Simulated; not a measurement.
How long does B2GP-PLYP take for CuBr2F2?

CuBr2F2 has 5 atoms, and is taken here with a charge of −1 and with spin multiplicity 1. A run at the B2GP-PLYP/def2-SVP level (123 basis functions) needed 15 s, on 4 threads of an Arm Neoverse V1.

Neighbour distances: Cu–Br 2.61 Å, Cu–F 1.85 to 1.86 Å. Single points, computed with an electronic-structure code. Settings: no search from other starts. Each one ran with 4 threads of an Arm Neoverse V1.

Method     Basis                       Energy (hartree)  HOMO–LUMO gap (eV)  Wall time  Notes
PBE-D4     def2-TZVPD (242 functions)  −6987.55520       –                   13 s       started from an earlier run
PBE0-D4    def2-TZVPD (242 functions)  −6987.67971       1.38                30 s
ωB97M-V    def2-TZVPD (242 functions)  −6988.26523       5.19                88 s       started from an earlier run
B2GP-PLYP  def2-SVP (123 functions)    −6985.87283       –                   15 s       25 frozen orbitals; also forces

No ratio to PBE-D4/def2-TZVPD is drawn for PBE0-D4/def2-TZVPD, ωB97M-V/def2-TZVPD or B2GP-PLYP/def2-SVP, because of different settings or a start from an earlier run.

The B2GP-PLYP/def2-SVP run was launched with:
    dft run in.yaml --threads 4 --pin off --events-out ev --progress --plain --max-ram 4787MiB

Times are wall-clock times, each measured once on a shared host, where other jobs can slow it. The times of the program are those of a development build of December 2026. The results hold for the settings shown, and need not be converged.
